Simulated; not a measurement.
# Timings for GeSbH3F: HF and r²SCAN

GeSbH3F has 6 atoms, and is taken here with a charge of +1 and with spin multiplicity 1. A run at the r²SCAN-D4/def2-SVP level (87 basis functions) finished in 4.2 s, on 1 thread of an Intel Xeon at 2.5 GHz (Skylake/Cascade Lake). Every run below took under ten seconds.

Neighbour distances: Sb–F 2.36 Å, Ge–F 2.00 Å, Sb–H 1.70 Å, Ge–H 1.62 Å. Single points, run with an electronic-structure code. Each one ran with 1 thread of an Intel Xeon at 2.5 GHz (Skylake/Cascade Lake).
- r²SCAN-D4 (def2-SVP, 87 functions; no search from other starts; core potential): 4.2 s; energy −2418.29360 hartree, HOMO–LUMO gap 2.39 eV
- HF (STO-3G, 53 functions): 1.6 s; energy −8402.65030 hartree

No ratio is drawn from the two times, since the runs differ in settings.

The r²SCAN-D4/def2-SVP run was launched with `dft run input.yaml --threads 1 --pin off --max-ram 2610MiB --events-out events.jsonl --progress --plain --runs-dir runs`.

Each time is the wall time of a single run on a host shared with other jobs, which makes it rough. The times of the program are those of a development build of December 2026. Unless noted, its times include a search for a lower state from other starts. Results belong to these settings; their convergence is not shown here.
